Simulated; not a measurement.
# The cost of calculations on Zr2Ga

The system is a crystal of composition Zr2Ga. A relaxation of cell and atoms at the r²SCAN level (6 atoms, 10×10×10 k mesh) needed 6.4 min, on 1 thread of an Intel Xeon Platinum 8259CL (Cascade Lake). Every run below took under ten minutes.

Starting cell: 6 atoms, space group I4/mcm, edges of 5.467 Å, angles of 104.3°, 104.3° and 120.4°, 20.39 Å³ per atom. Relaxations of cell and atoms, run with an electronic-structure code. Settings: no spin polarisation.

| Method | Basis | k mesh | Relaxed volume (Å³/atom) | Gap (eV) | Wall time | Hardware |
| --- | --- | --- | --- | --- | --- | --- |
| PBE | PAW, 420 eV | 10×10×10 | 20.48 | none | 2.4 min | 1 thread, Arm Neoverse V1 |
| PBEsol | PAW, 420 eV | 8×8×8 | 19.71 | none | 1.7 min | 1 thread, Arm Neoverse V1 |
| r²SCAN | PAW, 500 eV | 10×10×10 | 20.36 | none | 6.4 min | 1 thread, Intel Xeon Platinum 8259CL (Cascade Lake) |

No ratio to PBE is drawn for r²SCAN, since the runs differ in hardware and settings.

The r²SCAN run was launched with `dft run input.yaml --threads 1 --pin off --max-ram 2560MiB --backend cpu --events-out ev --progress --plain --runs-dir out`.

Each time is the wall time of a single run on a host shared with other jobs, which makes it rough. The program was a development build of December 2026, and later builds may differ in speed. Results belong to these settings; their convergence is not shown here.
